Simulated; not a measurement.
# CH3AlGa at 2 levels of theory: results, times and hardware

CH3AlGa (SMILES [CH2][Al][Ga].[H]) has 6 atoms, and is taken here as neutral and with spin multiplicity 2. A run at the r²SCAN-D4/def2-SVP level (79 basis functions) took 7.5 s, on 1 thread of an Intel Xeon Platinum 8259CL (Cascade Lake).

Neighbour distances: Ga–Al 2.69 Å, Al–C 1.91 Å, C–H 1.10 Å. No bond of normal length joins CH2AlGa and H, which come within 2.13 Å. Single points, computed with an electronic-structure code. Settings: unrestricted. Hardware for each run: 1 thread of an Intel Xeon Platinum 8259CL (Cascade Lake).
- r²SCAN-D4 (def2-SVP, 79 functions; no search from other starts): 7.5 s; energy −2206.64834 hartree
- HF (STO-3G, 35 functions): 11 s; energy −2179.00246 hartree

No ratio is drawn from the two times, since the runs differ in settings. ⟨S²⟩ of the unrestricted determinant reaches 2.19, against 0.75 for a pure spin state.

The r²SCAN-D4/def2-SVP run was launched with `dft run input.yaml --threads 1 --pin off --max-ram 2610MiB --events-out events.jsonl --progress --plain --runs-dir runs`.

Times are wall-clock times, each measured once on a host shared with other jobs, which makes it rough. The program was a development build of December 2026, and later builds may differ in speed. Unless noted, its times include a search for a lower state from other starts. The results hold for the settings shown, and need not be converged.
